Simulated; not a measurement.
# What PBE and HSE06 cost for Al16NHO23

The system is a supercell of composition Al16NHO23 with a charge of +1 per cell. A run at the HSE06 level (41 atoms, 1×1×1 shifted k mesh) needed 31 s, on one NVIDIA H100 GPU and 2 threads of an AMD EPYC 7R13 (Zen 3), building on an earlier run. Every run below took under a minute.

Cell: 41 atoms, edges of 5.181, 10.361 and 10.361 Å, angles of 55.3°, 8.54 Å³ per atom. Single points with forces, computed with an electronic-structure code. Settings: a 1×1×1 shifted k mesh; spin-polarised; total moment held. Each one ran with one NVIDIA H100 GPU and 2 threads of an AMD EPYC 7R13 (Zen 3).
- LDA (plane waves to 420 eV with PAW (an earlier set)): 4.4 s; gap 0.47 eV, largest force 0.334 eV/Å, net moment 1.00 μB
- PBE (plane waves to 550 eV with PAW (an earlier set)): 6.2 s; gap 0.59 eV, largest force 0.028 eV/Å, net moment 1.00 μB
- r²SCAN (plane waves to 500 eV with PAW (an earlier set)): 6.8 s; gap 0.98 eV, largest force 0.422 eV/Å, net moment 1.00 μB
- HSE06 (plane waves to 420 eV with PAW (an earlier set); started from an earlier run; also populations, field gradients and analysis of states): 31 s; gap 2.01 eV, largest force 0.737 eV/Å, net moment 1.00 μB

No ratio to PBE is drawn for r²SCAN or HSE06, since the runs differ in settings. The gap is 1.54 eV wider with HSE06 than with LDA.

Times are wall-clock times, each measured once on a host shared with other jobs, which makes it rough. Other jobs may have used the GPU too. The times of the program are those of a development build of December 2026. With spin, its times can include a search for a lower state. Gaps lie between the cell's highest filled and lowest empty level on the k mesh. The 1×1×1 mesh is coarse, and a denser one would cost more. Results belong to these settings; their convergence is not shown here.
